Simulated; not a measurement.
The cost of calculations on SnGeNH6Cl

SnGeNH6Cl (SMILES [NH2][GeH]([Cl])[SnH3]) has 10 atoms, and is taken here as neutral and with spin multiplicity 1. A run at the r²SCAN-D4/def2-SVP level (120 basis functions) took 1.6 s, on 2 threads of an Intel Xeon 6975P-C (Granite Rapids). Every run below took under ten seconds.

Neighbour distances include: Sn–Ge 2.59 Å, Ge–Cl 2.12 Å, Ge–N 1.81 Å, Sn–H 1.67 Å. Single points, computed with an electronic-structure code. Hardware for each run: 2 threads of an Intel Xeon 6975P-C (Granite Rapids).

Method     Basis                     Energy (hartree)  HOMO–LUMO gap (eV)  Wall time  Notes
r²SCAN-D4  def2-SVP (120 functions)  −2809.46402       5.52                1.6 s      no search from other starts; core potential
HF         STO-3G (65 functions)     −8526.98597       –                   0.79 s

No ratio is drawn from the two times, since the runs differ in settings.

The r²SCAN-D4/def2-SVP run was launched with:
    dft run input.yaml --threads 2 --pin off --max-ram 4350MiB --events-out events.jsonl --progress --plain --runs-dir runs

Each time is the wall time of a single run on a host shared with other jobs, which makes it rough. The program was a development build of December 2026, and later builds may differ in speed. Unless noted, its times include a search for a lower state from other starts. Results belong to these settings; their convergence is not shown here.
